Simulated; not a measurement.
# How long does r²SCAN take for CH7GeMgS?

CH7GeMgS has 11 atoms, and is taken here with a charge of +1 and with spin multiplicity 1. A run at the r²SCAN-D4/def2-SVP level (117 basis functions) finished in 1.9 s, on 2 threads of an Intel Xeon at 2.7 GHz.

Neighbour distances include: Ge–S 2.50 Å, Mg–Ge 2.75 Å, Mg–S 3.06 Å, C–S 1.82 Å. Single points, run with an electronic-structure code. Each run used 2 threads of an Intel Xeon at 2.7 GHz.
- r²SCAN-D4 (def2-SVP, 117 functions; no search from other starts): 1.9 s; energy −2716.72297 hartree
- HF (STO-3G, 48 functions): 0.28 s; energy −2683.32445 hartree

No cost ratio is given, since the runs differ in settings.

The r²SCAN-D4/def2-SVP run was launched with `dft run input.yaml --threads 2 --pin off --max-ram 4350MiB --events-out events.jsonl --progress --plain --runs-dir runs`.

Each time is the wall time of a single run on a host shared with other jobs, which makes it rough. The times of the program are those of a development build of December 2026. Unless noted, its times include a search for a lower state from other starts. Results belong to these settings; their convergence is not shown here.
